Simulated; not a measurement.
Zr5Al4: results and run times by method

The system is a crystal of composition Zr5Al4. A relaxation of cell and atoms at the r²SCAN level (18 atoms, 6×6×6 k mesh) needed 75 s, on 8 threads of an Arm Neoverse V1. Every run below took under five minutes.

Starting cell: 18 atoms, space group P6_3/mcm, edges of 8.460, 8.460 and 5.793 Å, angles of 90°, 90° and 120°, 19.95 Å³ per atom. Relaxations of cell and atoms, run with an electronic-structure code. Settings: a 6×6×6 k mesh; no spin polarisation. Each one ran with 8 threads of an Arm Neoverse V1.

Method      Basis        Relaxed volume (Å³/atom)  Gap (eV)  Wall time
PBE-D3(BJ)  PAW, 420 eV  19.22                     none      69 s
PBEsol      PAW, 420 eV  19.35                     none      69 s
r²SCAN      PAW, 500 eV  19.86                     none      75 s

No ratio to PBE-D3(BJ) is drawn for r²SCAN, since the runs differ in settings.

The r²SCAN run was launched with:
    dft run input.yaml --threads 8 --pin off --max-ram 22528MiB --backend cpu --events-out ev --progress --plain --runs-dir out

Times are wall-clock times, each measured once on a host shared with other jobs, which makes it rough. The program was a development build of December 2026, and later builds may differ in speed. Results belong to these settings; their convergence is not shown here.
